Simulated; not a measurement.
What r²SCAN and CCSD(T) cost for GeSiH7Te

GeSiH7Te (SMILES [SiH3][GeH2][TeH2+]) has 10 atoms, and is taken here with a charge of +1 and with spin multiplicity 1. A run at the CCSD(T)/def2-SVP level (111 basis functions) took 25 s, on 2 threads of an Arm Neoverse N1. Every run below took under a minute.

Neighbour distances include: Ge–Te 2.71 Å, Ge–Si 2.39 Å, Te–H 1.67 Å, Ge–H 1.53 Å. Single points, computed with an electronic-structure code. Settings: core potential. Hardware for each run: 2 threads of an Arm Neoverse N1.

Method   Basis                       Energy (hartree)  Correlation energy (hartree)  HOMO–LUMO gap (eV)  Wall time  Notes
PBE0     def2-TZVPD (219 functions)  −2638.08900       –                             6.59                18 s       also forces
MP2      def2-TZVPP (238 functions)  −2635.99264       −0.85475                      –                   13 s       18 frozen orbitals
CCSD(T)  def2-SVP (111 functions)    −2635.27982       −0.52526                      –                   25 s       18 frozen orbitals

No ratio to PBE0/def2-TZVPD is drawn for MP2/def2-TZVPP or CCSD(T)/def2-SVP, since the runs differ in settings.

Another geometry was used too. Neighbour distances include: Ge–Te 2.66 Å, Ge–Si 2.48 Å, Te–H 1.63 Å, Ge–H 1.53 Å. Single point, computed with an electronic-structure code. Settings: def2-SVP (111 functions); no search from other starts; core potential. r²SCAN-D4 took 3.6 s on 2 threads of an Arm Neoverse N1. Result: energy −2638.15514 hartree.

The CCSD(T)/def2-SVP run was launched with:
    dft run input.yaml --threads 2 --pin off --max-ram 4350MiB --events-out events.jsonl --progress --plain --runs-dir runs

Each time is the wall time of a single run on a shared host, where other jobs can slow it. The program was a development build of December 2026, and later builds may differ in speed. Unless noted, its times include a search for a lower state from other starts. Results belong to these settings; their convergence is not shown here.
